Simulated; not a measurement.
# Timings for YZr31O64: PBE, HSE06 and more

The system is a supercell of composition YZr31O64 with a charge of −1 per cell. A run at the HSE06 level (96 atoms, 1×1×1 k mesh) took 2.3 min, on 8 threads of an Intel Xeon Platinum 8259CL (Cascade Lake), building on an earlier run. Every run below took under five minutes.

Cell: 96 atoms, edges of 10.241, 10.241 and 10.568 Å, angles of 90°, 11.55 Å³ per atom. Single points with forces, computed with an electronic-structure code. Settings: a 1×1×1 k mesh; no spin polarisation. Each one ran with 8 threads of an Intel Xeon Platinum 8259CL (Cascade Lake).
- PBE (plane waves to 420 eV with PAW (an earlier set); started from an earlier run): 6.1 s; gap 4.03 eV, largest force 0.012 eV/Å
- r²SCAN (plane waves to 500 eV with PAW (an earlier set)): 15 s; gap 4.57 eV, largest force 0.062 eV/Å
- HSE06 (plane waves to 420 eV with PAW (an earlier set); started from an earlier run; also populations and analysis of states): 2.3 min; gap 5.69 eV, largest force 0.132 eV/Å

No ratio to PBE is drawn for r²SCAN or HSE06, since the runs differ in settings. From PBE to HSE06 the gap goes from 4.03 to 5.69 eV.

Another structure of this composition, at the start: 96 atoms, edges of 10.256, 10.423 and 10.590 Å, angles of 90°, 99.6° and 90°, 11.63 Å³ per atom. Relaxation of the atoms, computed with an electronic-structure code. Further output: populations and analysis of states. Settings: plane waves to 420 eV with PAW; a 1×1×1 shifted k mesh; no spin polarisation; symmetry off. HSE06 took 47 s on one NVIDIA GB200 GPU and 8 threads of an Arm Neoverse V2. Result: gap 5.52 eV.

The HSE06 (single point) run was launched with `dft run input.yaml --threads 8 --pin off --max-ram 19783MiB --backend cpu --events-out ev --progress --plain --runs-dir out`.

Times are wall-clock times, each measured once on a shared host, where other jobs can slow it. Other jobs may have used the GPU too. The times of the program are those of a development build of December 2026. Gaps lie between the cell's highest filled and lowest empty level on the k mesh. Results belong to these settings; their convergence is not shown here.
